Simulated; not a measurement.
C2H13PSi3 at 2 levels of theory: results, times and hardware

C2H13PSi3 (SMILES [SiH3]CC[SiH2]P[SiH3]) has 19 atoms, and is taken here as neutral and with spin multiplicity 1. A run at the r²SCAN-D4/def2-SVP level (165 basis functions) took 3.3 s, on 4 threads of an Arm Neoverse V1. Every run below took under ten seconds.

Neighbour distances include: Si–P 2.23 to 2.24 Å, Si–C 1.90 Å, C–C 1.53 Å, P–H 1.38 Å. Single points, computed with an electronic-structure code. Each run used 4 threads of an Arm Neoverse V1.

Method     Basis                     Energy (hartree)  Wall time  Notes
r²SCAN-D4  def2-SVP (165 functions)  −1293.26952       3.3 s      no search from other starts
HF         STO-3G (59 functions)     −1276.15611       0.28 s

No cost ratio is given, since the runs differ in settings.

The r²SCAN-D4/def2-SVP run was launched with:
    dft run input.yaml --threads 4 --pin off --max-ram 7830MiB --events-out events.jsonl --progress --plain --runs-dir runs

Each time is the wall time of a single run on a shared host, where other jobs can slow it. The times of the program are those of a development build of December 2026. Unless noted, its times include a search for a lower state from other starts. The results hold for the settings shown, and need not be converged.
